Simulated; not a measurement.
# The cost of calculations on Ca2CoO3

The system is a crystal of composition Ca2CoO3. A run at the r²SCAN level (6 atoms, 8×8×3 k mesh) needed 11 min, on 2 threads of an Arm Neoverse V1.

Cell: 6 atoms, space group C2/m, edges of 3.284, 3.284 and 11.085 Å, angles of 95.6°, 95.6° and 89.7°, 19.74 Å³ per atom. Single points with forces and stress, run with an electronic-structure code.

| Method | Basis | k mesh | Gap (eV) | Pressure (GPa) | Largest force (eV/Å) | Net moment (μB) | Wall time | Hardware | Notes |
| --- | --- | --- | --- | --- | --- | --- | --- | --- | --- |
| PBE | PAW, 420 eV | 12×12×4 | none | −3.9 | 0.526 | – | 41 s | 1 thread, Arm Neoverse V1 | no spin polarisation |
| r²SCAN | PAW, 500 eV | 8×8×3 | 0.89 | – | – | 3.00 | 11 min | 2 threads, Arm Neoverse V1 | spin-polarised; also bands on a path and band characters |

No cost ratio is given, since the runs differ in hardware and settings. The forces show that the atoms are well away from equilibrium.

The r²SCAN run was launched with `dft run input.yaml --threads 2 --pin off --max-ram 5632MiB --backend cpu --events-out ev --progress --plain --runs-dir out`.

Times are wall-clock times, each measured once on a shared host, where other jobs can slow it. The program was a development build of December 2026, and later builds may differ in speed. With spin, its times can include a search for a lower state. Gaps are read on the k mesh, which can miss the band edges. Some runs may not have reached the lowest state. The results hold for the settings shown, and need not be converged.
